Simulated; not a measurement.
# How long does CCSD(T) take for C5H5FO2?

C5H5FO2 (SMILES O=C1CC=C(F)OC1) has 13 atoms, and is taken here as neutral and with spin multiplicity 1. A run at the CCSD(T)/def2-SVP level (137 basis functions) finished in 91 s, on 2 threads of an Intel Xeon at 2.5 GHz (Skylake/Cascade Lake). Every run below took under five minutes.

Neighbour distances: C–F 1.33 Å, C–O 1.22 to 1.43 Å, C–C 1.35 to 1.53 Å, C–H 1.10 to 1.12 Å. Single points, computed with an electronic-structure code. Each run used 2 threads of an Intel Xeon at 2.5 GHz (Skylake/Cascade Lake).
- PBE0 (def2-SVPD, 209 functions; also forces): 21 s; energy −443.01577 hartree, HOMO–LUMO gap 5.72 eV, dipole 1.34 D
- MP2 (def2-TZVPP, 318 functions; 8 frozen orbitals): 38 s; energy −443.05222 hartree, correlation energy −1.49674 hartree
- CCSD(T) (def2-SVP, 137 functions; 8 frozen orbitals): 91 s; energy −442.31388 hartree, correlation energy −1.27998 hartree

No ratio to PBE0/def2-SVPD is drawn for MP2/def2-TZVPP or CCSD(T)/def2-SVP, since the runs differ in settings.

Another geometry was used too. Neighbour distances: C–F 1.34 Å, C–O 1.20 to 1.41 Å, C–C 1.32 to 1.52 Å, C–H 1.08 to 1.10 Å. Single point, run with an electronic-structure code. Settings: def2-SVP (137 functions); no search from other starts. r²SCAN-D4 took 4.5 s on 2 threads of an Intel Xeon at 2.5 GHz (Skylake/Cascade Lake). Result: energy −443.23395 hartree, HOMO–LUMO gap 3.92 eV.

The CCSD(T)/def2-SVP run was launched with `dft run input.yaml --threads 2 --pin off --max-ram 5220MiB --events-out events.jsonl --progress --plain --runs-dir runs`.

Each time is the wall time of a single run on a shared host, where other jobs can slow it. The times of the program are those of a development build of December 2026. Unless noted, its times include a search for a lower state from other starts. Results belong to these settings; their convergence is not shown here.
